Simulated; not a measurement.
# What HF and r²SCAN cost for C3H4CaLi

C3H4CaLi has 9 atoms, and is taken here as neutral and with spin multiplicity 2. A run at the r²SCAN-D4/def2-SVP level (95 basis functions) needed 4.8 s, on 2 threads of an Arm Neoverse V1.

Neighbour distances include: Ca–C 2.54 to 3.03 Å, Li–Ca 2.84 Å, C–C 1.23 to 1.39 Å, Li–C 2.16 to 2.49 Å. Single points, computed with an electronic-structure code. Settings: unrestricted. Each one ran with 2 threads of an Arm Neoverse V1.
- r²SCAN-D4 (def2-SVP, 95 functions; no search from other starts): 4.8 s; energy −801.41772 hartree
- HF (STO-3G, 37 functions): 0.52 s; energy −791.70012 hartree

No ratio is drawn from the two times, since the runs differ in settings.

The r²SCAN-D4/def2-SVP run was launched with `dft run input.yaml --threads 2 --pin off --max-ram 4350MiB --events-out events.jsonl --progress --plain --runs-dir runs`.

Each time is the wall time of a single run on a shared host, where other jobs can slow it. The times of the program are those of a development build of December 2026. Unless noted, its times include a search for a lower state from other starts. The results hold for the settings shown, and need not be converged.
